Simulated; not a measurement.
# What PBE and CCSD(T) cost for BSiN

BSiN has 3 atoms, and is taken here as neutral and with spin multiplicity 1. A run at the CCSD(T)/def2-QZVPP level (184 basis functions) needed 30 s, on 1 thread of an Arm Neoverse V1.

Neighbour distances: Si–N 1.66 Å, B–Si 2.08 Å, B–N 1.31 Å. Single points, run with an electronic-structure code.

| Method | Basis | Energy (hartree) | Correlation energy (hartree) | Dipole (D) | Wall time | Hardware | Notes |
| --- | --- | --- | --- | --- | --- | --- | --- |
| PBE | cc-pVDZ (46 functions) | −368.75304 | – | – | 2.8 s | 1 thread, Arm Neoverse V2 | unrestricted |
| r²SCAN | cc-pVDZ (46 functions) | −368.92414 | – | 2.22 | 9.5 s | 1 thread, Arm Neoverse V2 | unrestricted; also forces |
| HF | cc-pVDZ (46 functions) | −367.98296 | – | – | 1.1 s | 1 thread, Arm Neoverse V2 | unrestricted |
| B3LYP | cc-pVDZ (46 functions) | −369.02254 | – | – | 1.6 s | 1 thread, Arm Neoverse V2 | unrestricted |
| r²SCAN0 | cc-pVDZ (46 functions) | −368.90816 | – | – | 6.5 s | 1 thread, Arm Neoverse V2 | unrestricted |
| ωB97X-V | cc-pVDZ (46 functions) | −368.92574 | – | – | 6.5 s | 1 thread, Arm Neoverse V2 | unrestricted |
| B2PLYP | cc-pVDZ (46 functions) | −368.80277 | – | – | 4.1 s | 1 thread, Arm Neoverse V2 | 7 frozen orbitals; unrestricted |
| RPA@PBE | cc-pVDZ (46 functions) | −368.45417 | −0.49917 | – | 3.2 s | 1 thread, Arm Neoverse V2 | 7 frozen orbitals; unrestricted |
| CCSD(T) | cc-pVDZ (46 functions) | −368.32164 | −0.34132 | – | 1.3 s | 1 thread, Arm Neoverse V2 | 7 frozen orbitals; also forces |
| CCSD(T) | def2-QZVPP (184 functions) | −368.45804 | −0.42845 | – | 30 s | 1 thread, Arm Neoverse V1 | 7 frozen orbitals |
| CCSDT(Q) | cc-pVDZ (46 functions) | −368.32452 | −0.34156 | – | 36 s | 1 thread, Arm Neoverse V2 | 7 frozen orbitals; unrestricted |

No ratio to PBE/cc-pVDZ is drawn for the higher levels, because of different hardware or settings or searches for a lower state. ⟨S²⟩ of the unrestricted determinant reaches 0.39, against 0.00 for a pure spin state. The T1 diagnostic reaches 0.084, so coupled cluster is less dependable here than usual.

Another geometry was used too. Neighbour distances: Si–N 1.67 Å, B–Si 2.07 Å, B–N 1.34 Å. The geometry need not be a minimum. Single points, run with an electronic-structure code. Settings: cc-pVDZ (46 functions). Each one ran with 1 thread of an Arm Neoverse V2.

| Method | Energy (hartree) | Correlation energy (hartree) | Wall time | Notes |
| --- | --- | --- | --- | --- |
| PBE | −368.75358 | – | 4.1 s | unrestricted |
| MP2 | −368.29526 | −0.31621 | 0.33 s | no frozen orbitals |

No cost ratio is given, since the runs differ in settings.

The CCSD(T)/def2-QZVPP run was launched with `dft run in.yaml --threads 1 --pin off --events-out ev --progress --plain --max-ram 2393MiB`.

Times are wall-clock times, each measured once on a shared host, where other jobs can slow it. The program was a development build of December 2026, and later builds may differ in speed. Unless noted, its times include a search for a lower state from other starts. Results belong to these settings; their convergence is not shown here.
